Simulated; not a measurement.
# GePHO: results and run times by method

GePHO (SMILES [O]1[PH]#[Ge]1) has 4 atoms, and is taken here as neutral and with spin multiplicity 3, which need not be its ground state. A run at the PBE0/def2-TZVPD level (146 basis functions) needed 11 s, on 1 thread of an Arm Neoverse V1. Every run below took under a minute.

Neighbour distances: Ge–P 2.35 Å, Ge–O 2.05 Å, P–O 1.57 Å, P–H 1.43 Å. Single points, run with an electronic-structure code. Settings: unrestricted. Each one ran with 1 thread of an Arm Neoverse V1.
- r²SCAN-D4 (def2-SVP, 69 functions; no search from other starts): 2.9 s; energy −2493.62531 hartree
- HF (STO-3G, 33 functions): 0.62 s; energy −2462.97555 hartree

No ratio is drawn from the two times, since the runs differ in settings.

Another geometry was used too. Neighbour distances: Ge–P 2.32 Å, Ge–O 1.80 Å, P–O 1.75 Å, P–H 1.44 Å. Single point, run with an electronic-structure code. Settings: def2-TZVPD (146 functions); unrestricted. PBE0 took 11 s on 1 thread of an Arm Neoverse V1. Result: energy −2493.68171 hartree.

The PBE0/def2-TZVPD run was launched with `dft run input.yaml --threads 1 --pin off --max-ram 2610MiB --events-out events.jsonl --progress --plain --runs-dir runs`.

Each time is the wall time of a single run on a shared host, where other jobs can slow it. The program was a development build of December 2026, and later builds may differ in speed. Unless noted, its times include a search for a lower state from other starts. Results belong to these settings; their convergence is not shown here.
